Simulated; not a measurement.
# Timings for YAgTe2: PBE, HSE06 and more

The system is a crystal of composition YAgTe2. A run at the HSE06 level (4 atoms, 6×6×2 k mesh) needed 3.9 min, on 2 threads of an Arm Neoverse V1.

Cell: 4 atoms, space group P3m1, edges of 4.480, 4.480 and 7.341 Å, angles of 90°, 90° and 120°, 31.90 Å³ per atom. Single points with forces and stress, run with an electronic-structure code. Settings: no spin polarisation.

| Method | Basis | k mesh | Gap (eV) | Pressure (GPa) | Largest force (eV/Å) | Wall time | Hardware | Notes |
| --- | --- | --- | --- | --- | --- | --- | --- | --- |
| PBE | PAW, 420 eV | 6×6×2 | 1.03 | 0.4 | 0.046 | 4.4 s | 4 threads, Intel Xeon at 2.5 GHz (Skylake/Cascade Lake) | also fields on a grid |
| r²SCAN | PAW, 500 eV | 6×6×4 | 1.39 | 0.0 | 0.001 | 14 s | 2 threads, Arm Neoverse V1 | also bands on a path |
| HSE06 | PAW, 420 eV | 6×6×2 | 1.77 | 0.0 | 0.112 | 3.9 min | 2 threads, Arm Neoverse V1 | also bands on a path |
| PBE0 | PAW, 420 eV | 6×6×2 | 2.41 | 0.0 | 0.111 | 3.3 min | 2 threads, Arm Neoverse V1 | also bands on a path |

No ratio to PBE is drawn for r²SCAN, HSE06 or PBE0, since the runs differ in hardware and settings. From PBE to HSE06 the gap goes from 1.03 to 1.77 eV.

Starting cell: 4 atoms, space group P3m1, edges of 4.500, 4.500 and 7.345 Å, angles of 90°, 90° and 120°, 32.19 Å³ per atom. Relaxations of cell and atoms, run with an electronic-structure code. Settings: a 6×6×4 k mesh; no spin polarisation. Hardware for each run: 2 threads of an Arm Neoverse V1.

| Method | Basis | Relaxed volume (Å³/atom) | Gap (eV) | Wall time | Notes |
| --- | --- | --- | --- | --- | --- |
| LDA | PAW, 420 eV | 29.35 | 0.79 | 41 s | also fields on a grid |
| r²SCAN | PAW, 500 eV | 31.90 | 1.39 | 54 s |  |

No cost ratio is given, since the runs differ in settings.

The HSE06 run was launched with `dft run input.yaml --threads 2 --pin off --max-ram 2211MiB --backend cpu --events-out ev --progress --plain --runs-dir out`.

Times are wall-clock times, each measured once on a shared host, where other jobs can slow it. The times of the program are those of a development build of December 2026. Gaps are read on the k mesh, which can miss the band edges. The results hold for the settings shown, and need not be converged.
